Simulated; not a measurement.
# Timings for AsPH: PBE, CCSD(T) and more

AsPH has 3 atoms, and is taken here as neutral and with spin multiplicity 6, which need not be its ground state. A run at the CCSD(T)/def2-QZVPP level (189 basis functions) took 7.5 min, on 1 thread of an Arm Neoverse V1. Every run below took under ten minutes.

Neighbour distances: As–P 2.38 Å, As–H 1.53 Å. Single points, run with an electronic-structure code.

| Method | Basis | Energy (hartree) | Correlation energy (hartree) | Wall time | Hardware | Notes |
| --- | --- | --- | --- | --- | --- | --- |
| BLYP | def2-QZVPP (189 functions) | −2577.70026 | – | 8.5 s | 1 thread, Arm Neoverse V1 | unrestricted |
| PBE | def2-QZVPP (189 functions) | −2577.15935 | – | 8.5 s | 1 thread, Arm Neoverse V1 | unrestricted |
| B97M-V | def2-QZVPP (189 functions) | −2577.13806 | – | 29 s | 1 thread, Arm Neoverse V1 | unrestricted |
| r²SCAN | def2-QZVPP (189 functions) | −2577.61637 | – | 14 s | 1 thread, Arm Neoverse V1 | unrestricted |
| HF | def2-QZVPP (189 functions) | −2575.40915 | – | 8.5 s | 1 thread, Arm Neoverse V1 | unrestricted |
| B3LYP | def2-QZVPP (189 functions) | −2577.70834 | – | 9.5 s | 1 thread, Arm Neoverse V1 | unrestricted |
| PBE0 | def2-QZVPP (189 functions) | −2577.25097 | – | 11 s | 1 thread, Arm Neoverse V1 | unrestricted |
| ωB97M-V | def2-QZVPP (189 functions) | −2577.49319 | – | 28 s | 1 thread, Arm Neoverse V1 | unrestricted |
| B2PLYP | def2-QZVPP (189 functions) | −2577.11255 | – | 16 s | 1 thread, Arm Neoverse V1 | 19 frozen orbitals; unrestricted |
| CCSD(T) | def2-TZVPP (104 functions) | −2575.59677 | −0.24889 | 2.5 s | 1 × NVIDIA H100 + 2 threads, AMD EPYC 7R13 (Zen 3) | 19 frozen orbitals; restricted open-shell |
| CCSD(T) | def2-QZVPP (189 functions) | −2575.66662 | −0.26324 | 7.5 min | 1 thread, Arm Neoverse V1 | 19 frozen orbitals; restricted open-shell |

No ratio to PBE/def2-QZVPP is drawn for the higher levels, because of different hardware or settings or searches for a lower state.

The CCSD(T)/def2-QZVPP run was launched with `dft run in.yaml --threads 1 --pin off --events-out ev --progress --plain --max-ram 2393MiB`.

Times are wall-clock times, each measured once on a host shared with other jobs, which makes it rough. Other jobs may have used the GPU too. The times of the program are those of a development build of December 2026. Unless noted, its times include a search for a lower state from other starts. Results belong to these settings; their convergence is not shown here.
